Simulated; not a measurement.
# The cost of calculations on Si2SeCl6

Si2SeCl6 has 9 atoms, and is taken here with a charge of −1 and with spin multiplicity 2. A run at the PBE0-D4/def2-SVP level (176 basis functions) finished in 12 s, on 4 threads of an Arm Neoverse V2. Every run below took under a minute.

Neighbour distances: Si–Se 2.27 Å, Si–Cl 2.05 Å. Single points, run with an electronic-structure code. Settings: def2-SVP (176 functions); unrestricted; no search from other starts. Each run used 4 threads of an Arm Neoverse V2.

| Method | Energy (hartree) | Wall time | Notes |
| --- | --- | --- | --- |
| PBE-D4 | −5738.99871 | 5.5 s | started from an earlier run |
| PBE0-D4 | −5739.35615 | 12 s |  |
| ωB97X-V | −5740.02862 | 42 s | started from an earlier run |

No ratio to PBE-D4 is drawn for PBE0-D4 or ωB97X-V, because of different settings or a start from an earlier run. The highest filled level lies above zero in at least one run, where the extra charge is then held only by the finite basis.

The PBE0-D4 run was launched with `dft run in.yaml --threads 4 --pin off --events-out ev --progress --plain --max-ram 4787MiB`.

Times are wall-clock times, each measured once on a shared host, where other jobs can slow it. The times of the program are those of a development build of December 2026. The results hold for the settings shown, and need not be converged.
